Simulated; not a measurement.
# Si47C47F: results and run times by method

The system is a supercell of composition Si47C47F. A run at the HSE06 level (95 atoms, 1×1×1 shifted k mesh) needed 53 s, on one NVIDIA H100 GPU and 4 threads of an AMD EPYC 7R13 (Zen 3), building on an earlier run. Every run below took under a minute.

Cell: 95 atoms, edges of 10.718, 10.718 and 10.129 Å, angles of 90°, 90° and 120°, 10.61 Å³ per atom. Single points with forces, computed with an electronic-structure code. Settings: spin-polarised; total moment held. Each run used one NVIDIA H100 GPU and 4 threads of an AMD EPYC 7R13 (Zen 3).
- PBE (plane waves to 420 eV with PAW (an earlier set); 2×2×2 shifted mesh; started from an earlier run; also populations, field gradients and analysis of states): 16 s; gap 0.08 eV, largest force 0.058 eV/Å, net moment 1.00 μB
- r²SCAN (plane waves to 500 eV with PAW (an earlier set); 1×1×1 shifted mesh): 4.3 s; gap 0.32 eV, largest force 0.274 eV/Å, net moment 1.00 μB
- HSE06 (plane waves to 420 eV with PAW (an earlier set); 1×1×1 shifted mesh; started from an earlier run; also populations, field gradients and analysis of states): 53 s; gap 0.76 eV, largest force 0.337 eV/Å, net moment 1.00 μB

No ratio to PBE is drawn for r²SCAN or HSE06, since the runs differ in settings. At one k point in this cell, the results of HSE06 may be off.

Times are wall-clock times, each measured once on a host shared with other jobs, which makes it rough. Other jobs may have used the GPU too. The program was a development build of December 2026, and later builds may differ in speed. With spin, its times can include a search for a lower state. Gaps lie between the cell's highest filled and lowest empty level on the k mesh. Results belong to these settings; their convergence is not shown here.
